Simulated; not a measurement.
# What r²SCAN and CCSD(T) cost for C4H8GeN2

C4H8GeN2 (SMILES Cc1nc[c]([GeH3])[nH]1) has 15 atoms, and is taken here as neutral and with spin multiplicity 1. A run at the CCSD(T)/def2-SVP level (156 basis functions) needed 1.9 min, on 2 threads of an Arm Neoverse V2. Every run below took under five minutes.

Neighbour distances include: Ge–C 1.93 Å, C–N 1.32 to 1.39 Å, C–C 1.38 to 1.49 Å, Ge–H 1.54 Å. Single points, run with an electronic-structure code. Hardware for each run: 2 threads of an Arm Neoverse V2.

| Method | Basis | Energy (hartree) | Correlation energy (hartree) | Wall time | Notes |
| --- | --- | --- | --- | --- | --- |
| MP2 | def2-TZVPP (346 functions) | −2341.79949 | −1.31469 | 25 s | 15 frozen orbitals |
| CCSD(T) | def2-SVP (156 functions) | −2341.10801 | −1.18098 | 1.9 min | 15 frozen orbitals |

No cost ratio is given, since the runs differ in settings.

Another geometry was used too. Neighbour distances include: Ge–C 1.92 Å, C–N 1.31 to 1.38 Å, C–C 1.37 to 1.48 Å, Ge–H 1.49 to 1.50 Å. Single point, run with an electronic-structure code. Settings: def2-SVP (156 functions); no search from other starts. r²SCAN-D4 took 4.2 s on 2 threads of an Arm Neoverse V2. Result: energy −2343.12913 hartree, HOMO–LUMO gap 5.24 eV.

The CCSD(T)/def2-SVP run was launched with `dft run input.yaml --threads 2 --pin off --max-ram 5220MiB --events-out events.jsonl --progress --plain --runs-dir runs`.

Each time is the wall time of a single run on a shared host, where other jobs can slow it. The times of the program are those of a development build of December 2026. Unless noted, its times include a search for a lower state from other starts. The results hold for the settings shown, and need not be converged.
